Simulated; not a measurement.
# Si2NH5: results and run times by method

Si2NH5 has 8 atoms, and is taken here as neutral and with spin multiplicity 1. A run at the CCSD(T)/def2-TZVP level (135 basis functions) needed 19 s, on 1 thread of an Arm Neoverse V1.

Neighbour distances: Si–N 1.58 to 1.71 Å, Si–H 1.49 to 1.50 Å. Single points, computed with an electronic-structure code. Settings: def2-TZVP (135 functions). Hardware for each run: 1 thread of an Arm Neoverse V1.

| Method | Energy (hartree) | Correlation energy (hartree) | Wall time | Notes |
| --- | --- | --- | --- | --- |
| PBE | −636.39095 | – | 3.0 s |  |
| HF | −635.25808 | – | 1.5 s |  |
| B3LYP | −636.81762 | – | 3.9 s |  |
| ωB97M-V | −636.69410 | – | 14 s |  |
| MP2 | −635.69214 | −0.43405 | 2.4 s | 11 frozen orbitals |
| CCSD(T) | −635.75042 | −0.49233 | 19 s | 11 frozen orbitals |

At the same numerical settings on the same kind of machine, ωB97M-V took about 4.8 times as long as PBE, and MP2 about 0.81 times. A ratio under one can come from fewer iterations or a quieter host. No ratio to PBE is drawn for CCSD(T), since the runs differ in settings. MP2 gives 88 % of the correlation energy of CCSD(T).

The CCSD(T) run was launched with `dft run job.yaml --threads 1 --pin off --max-ram 3480MiB --events-out events.jsonl --progress --plain --runs-dir runs`.

Times are wall-clock times, each measured once on a shared host, where other jobs can slow it. The times of the program are those of a development build of December 2026. Unless noted, its times include a search for a lower state from other starts. Results belong to these settings; their convergence is not shown here.
